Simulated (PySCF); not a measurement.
# C3H7BF3P: results and run times by method

C3H7BF3P (SMILES [BH3-][PH+](C)C(F)=C(F)F) has 15 atoms, and is taken here as neutral and with spin multiplicity 1. An NMR calculation at the PBE0/pcSseg-1 level (178 basis functions) took 21 s in PySCF, on 1 thread of an Arm Neoverse V1.

Neighbour distances include: C–P 1.82 Å, B–P 1.91 Å, C–F 1.30 to 1.34 Å, C–C 1.34 Å. NMR calculations, computed with PySCF 2.14.0 (with in-house routines). Settings: pcSseg-1 (178 functions); density fitting. Each run used 1 thread of an Arm Neoverse V1.
- KT2: 32 s; mean C shielding 86.9 ppm, mean H shielding 29.22 ppm, HOMO–LUMO gap 5.08 eV
- PBE0 (continuum solvent, methanol): 21 s; mean C shielding 84.2 ppm, mean H shielding 29.38 ppm, HOMO–LUMO gap 7.34 eV

No ratio is drawn from the two times, since the runs differ in settings.

Each time is the wall time of a single run on a host shared with other jobs, which makes it rough. The results hold for the settings shown, and need not be converged.
